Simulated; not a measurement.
C2H9AlOSi at 11 levels of theory: results, times and hardware

C2H9AlOSi (SMILES C[CH2][AlH][O][SiH3]) has 14 atoms, and is taken here as neutral and with spin multiplicity 1. A run at the CCSD(T)/def2-TZVPP level (303 basis functions) needed 8.8 min, on 4 threads of an AMD EPYC 7B13 (Zen 3).

Neighbour distances include: Si–O 1.62 Å, Al–O 1.69 Å, Al–C 1.95 Å, C–C 1.53 Å. Single points, computed with an electronic-structure code. Each one ran with 4 threads of an AMD EPYC 7B13 (Zen 3).

Method     Basis                       Energy (hartree)  Correlation energy (hartree)  HOMO–LUMO gap (eV)  Dipole (D)  Wall time  Notes
LDA        def2-TZVPP (303 functions)  −685.39340        –                             4.66                –           1.5 s
BLYP-D4    def2-TZVPP (303 functions)  −688.90036        –                             4.82                –           2.4 s
B97M-V     def2-TZVPP (303 functions)  −688.79871        –                             5.31                –           8.5 s
r²SCAN-D4  def2-TZVPP (303 functions)  −688.80584        –                             5.45                1.19        5.5 s      also forces
HSE06-D4   def2-TZVPP (303 functions)  −688.50841        –                             6.09                –           3.8 s
LC-ωPBE    def2-TZVPP (303 functions)  −688.68235        –                             11.58               –           3.0 s
PBE0-D4    def2-TZVPP (303 functions)  −688.53076        –                             6.86                –           3.3 s
PBE-QIDH   def2-TZVPP (303 functions)  −688.33448        –                             –                   –           6.5 s      13 frozen orbitals
MP2        def2-QZVPP (581 functions)  −687.75388        −0.85110                      –                   –           27 s       13 frozen orbitals
RPA@PBE    def2-TZVPP (303 functions)  −688.19049        −1.37445                      –                   –           7.5 s      13 frozen orbitals
CCSD(T)    def2-TZVPP (303 functions)  −687.75888        −0.88077                      –                   –           8.8 min    13 frozen orbitals

At the same numerical settings on the same kind of machine, PBE-QIDH/def2-TZVPP took about 4.3 times as long as LDA/def2-TZVPP, RPA@PBE/def2-TZVPP about 5.0 times and CCSD(T)/def2-TZVPP about 350 times. No ratio to LDA/def2-TZVPP is drawn for r²SCAN-D4/def2-TZVPP or MP2/def2-QZVPP, since the runs differ in settings.

The CCSD(T)/def2-TZVPP run was launched with:
    dft run in.yaml --threads 4 --pin off --events-out ev --progress --plain --max-ram 10444MiB

Times are wall-clock times, each measured once on a shared host, where other jobs can slow it. The program was a development build of December 2026, and later builds may differ in speed. Unless noted, its times include a search for a lower state from other starts. The results hold for the settings shown, and need not be converged.
